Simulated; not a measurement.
# GeH4TeO at 2 levels of theory: results, times and hardware

GeH4TeO has 7 atoms, and is taken here with a charge of +1 and with spin multiplicity 2. A run at the B97/ANO-RCC-VTZP level (197 basis functions) finished in 42 s, on 2 threads of an Arm Neoverse V2. Every run below took under a minute.

Neighbour distances include: Ge–Te 2.56 Å, Ge–O 1.78 Å, Te–H 1.66 Å, Ge–H 1.53 to 1.54 Å. Single point with forces, run with an electronic-structure code. Settings: def2-mTZVPP (116 functions); unrestricted; density fitting; core potential. BLYP-D3(BJ) took 4.1 s on 2 threads of an Arm Neoverse V2. Result: energy −2422.40285 hartree.

Another geometry was used too. Neighbour distances include: Ge–Te 2.61 Å, Ge–O 1.95 Å, Te–H 1.66 Å, Ge–H 1.44 to 1.74 Å. The geometry need not be a minimum. Single point, computed with an electronic-structure code. Settings: ANO-RCC-VTZP (197 functions); unrestricted; scalar-relativistic. B97 took 42 s on 2 threads of an Arm Neoverse V2. Result: energy −8969.70485 hartree.

The B97/ANO-RCC-VTZP run was launched with `dft run in.yaml --threads 2 --pin off --events-out ev --progress --plain --max-ram 4352MiB`.

Times are wall-clock times, each measured once on a shared host, where other jobs can slow it. The times of the program are those of a development build of December 2026. Unless noted, its times include a search for a lower state from other starts. The results hold for the settings shown, and need not be converged.
